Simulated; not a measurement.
How long does CCSD(T) take for CHBCl2?

CHBCl2 has 5 atoms, and is taken here as neutral and with spin multiplicity 1. A run at the CCSD(T)/def2-TZVPP level (160 basis functions) finished in 50 s, on 2 threads of an Arm Neoverse V2. Every run below took under a minute.

Neighbour distances: Cl–Cl 2.29 Å, C–Cl 1.56 Å, B–C 1.35 Å, B–H 1.17 Å. Single points, run with an electronic-structure code. Settings: def2-TZVPP (160 functions). Hardware for each run: 2 threads of an Arm Neoverse V2.

Method     Energy (hartree)  Correlation energy (hartree)  HOMO–LUMO gap (eV)  Wall time  Notes
PBE-D4     −983.37623        –                             –                   2.3 s
r²SCAN-D4  −983.72689        –                             –                   4.6 s
B3LYP-D4   −983.86726        –                             –                   2.7 s
PBE0-D4    −983.43560        –                             2.41                2.6 s
ωB97M-V    −983.73680        –                             –                   7.5 s
CCSD(T)    −982.68105        −0.73248                      –                   50 s       12 frozen orbitals

At the same numerical settings on the same kind of machine, r²SCAN-D4 took about 2.0 times as long as PBE-D4, ωB97M-V about 3.3 times and CCSD(T) about 21 times.

The CCSD(T) run was launched with:
    dft run in.yaml --threads 2 --pin off --events-out ev --progress --plain --max-ram 4352MiB

Each time is the wall time of a single run on a host shared with other jobs, which makes it rough. The times of the program are those of a development build of December 2026. Unless noted, its times include a search for a lower state from other starts. The results hold for the settings shown, and need not be converged.
